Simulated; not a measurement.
# What PBE and PBE0 cost for GaPH3F3

GaPH3F3 has 8 atoms, and is taken here as neutral and with spin multiplicity 3, which need not be its ground state. A run at the PBE0-D4/def2-TZVP level (196 basis functions) finished in 12 s, on 4 threads of an Arm Neoverse V2. Every run below took under a minute.

Neighbour distances: Ga–P 2.51 Å, P–F 1.58 Å, Ga–H 1.57 Å. Single points, run with an electronic-structure code. Settings: def2-TZVP (196 functions); unrestricted; no search from other starts. Hardware for each run: 4 threads of an Arm Neoverse V2.

| Method | Energy (hartree) | Wall time | Notes |
| --- | --- | --- | --- |
| PBE-D4 | −2566.82845 | 9.0 s | started from an earlier run |
| r²SCAN-D4 | −2567.40243 | 17 s | started from an earlier run |
| PBE0-D4 | −2566.88291 | 12 s |  |

No ratio to PBE-D4 is drawn for r²SCAN-D4 or PBE0-D4, because of different settings or a start from an earlier run.

The PBE0-D4 run was launched with `dft run in.yaml --threads 4 --pin off --events-out ev --progress --plain --max-ram 3916MiB`.

Times are wall-clock times, each measured once on a shared host, where other jobs can slow it. The times of the program are those of a development build of December 2026. The results hold for the settings shown, and need not be converged.
